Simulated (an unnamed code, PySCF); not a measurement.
# Timings for C4H11BGe: r²SCAN and more

C4H11BGe (SMILES BCC(=C)[CH2][GeH3]) has 17 atoms, and is taken here as neutral and with spin multiplicity 1.

Neighbour distances include: Ge–C 1.98 Å, C–C 1.32 to 1.50 Å, B–C 1.57 Å, Ge–H 1.49 to 1.50 Å. Single points, computed with the unnamed code. Each one ran with 4 threads of an Intel Xeon 6975P-C (Granite Rapids).
- r²SCAN-D4 (def2-SVP, 157 functions; no search from other starts): 1.1 s; energy −2260.31736 hartree
- HF (STO-3G, 54 functions): 0.22 s; energy −2232.12584 hartree

No ratio is drawn from the two times, since the runs differ in settings.

Neighbour distances include: Ge–C 1.98 Å, C–C 1.32 to 1.50 Å, B–C 1.57 Å, Ge–H 1.49 to 1.50 Å. NMR calculation with field gradients, run with PySCF 2.14.0 (with in-house routines). Settings: pcSseg-1 (181 functions); density fitting; PBE0. Result: mean C shielding 101.4 ppm, mean H shielding 27.52 ppm, HOMO–LUMO gap 5.36 eV.

The r²SCAN-D4/def2-SVP run was launched with `dft run input.yaml --threads 4 --pin off --max-ram 7830MiB --events-out events.jsonl --progress --plain --runs-dir runs`.

Times are wall-clock times, each measured once on a shared host, where other jobs can slow it. The times of the unnamed code are those of a development build of December 2026. Unless noted, its times include a search for a lower state from other starts. The results hold for the settings shown, and need not be converged.
